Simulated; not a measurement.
# Timings for CH2NaOZn: r²SCAN, CCSD(T) and more

CH2NaOZn (SMILES [CH2][O+]1[Na-][Zn]1) has 6 atoms, and is taken here as neutral and with spin multiplicity 2. A run at the CCSD(T)/def2-SVP level (84 basis functions) needed 30 s, on 2 threads of an Arm Neoverse V2.

Neighbour distances include: Na–Zn 2.88 Å, Zn–O 2.24 Å, Na–O 2.12 Å, C–O 1.31 Å. Single points, computed with an electronic-structure code. Settings: unrestricted. Each run used 2 threads of an Arm Neoverse V2.
- MP2 (def2-TZVPP, 186 functions; 8 frozen orbitals): 18 s; energy −2054.95494 hartree, correlation energy −1.38513 hartree
- CCSD(T) (def2-SVP, 84 functions; 8 frozen orbitals): 30 s; energy −2053.82612 hartree, correlation energy −0.69496 hartree

No cost ratio is given, since the runs differ in settings.

Another geometry was used too. Neighbour distances include: Na–Zn 2.60 Å, Zn–O 2.16 Å, Na–O 2.06 Å, C–O 1.32 Å. Single point, computed with an electronic-structure code. Settings: def2-SVP (84 functions); unrestricted; no search from other starts. r²SCAN-D4 took 3.6 s on 2 threads of an Arm Neoverse V2. Result: energy −2055.67341 hartree.

The CCSD(T)/def2-SVP run was launched with `dft run input.yaml --threads 2 --pin off --max-ram 4350MiB --events-out events.jsonl --progress --plain --runs-dir runs`.

Times are wall-clock times, each measured once on a host shared with other jobs, which makes it rough. The times of the program are those of a development build of December 2026. Unless noted, its times include a search for a lower state from other starts. The results hold for the settings shown, and need not be converged.
